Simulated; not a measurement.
How long does PBE0 take for C2H3AuO?

C2H3AuO has 7 atoms, and is taken here with a charge of +1 and with spin multiplicity 2. A run at the PBE0-D4/def2-TZVP level (151 basis functions) needed 2.3 s, on 4 threads of an Arm Neoverse V2, building on an earlier run.

Neighbour distances: Au–C 1.96 to 2.05 Å, C–O 1.13 Å, C–H 1.10 Å. Single points, run with an electronic-structure code. Settings: def2-TZVP (151 functions); unrestricted; no search from other starts; core potential; started from an earlier run. Each one ran with 4 threads of an Arm Neoverse V2.

Method     Energy (hartree)  Wall time
PBE-D4     −288.58045        1.7 s
r²SCAN-D4  −288.69113        4.0 s
PBE0-D4    −288.53300        2.3 s

No ratio to PBE-D4 is drawn for r²SCAN-D4 or PBE0-D4, because of a start from an earlier run.

The PBE0-D4 run was launched with:
    dft run in.yaml --threads 4 --pin off --events-out ev --progress --plain --max-ram 3916MiB

Times are wall-clock times, each measured once on a host shared with other jobs, which makes it rough. The program was a development build of December 2026, and later builds may differ in speed. The results hold for the settings shown, and need not be converged.
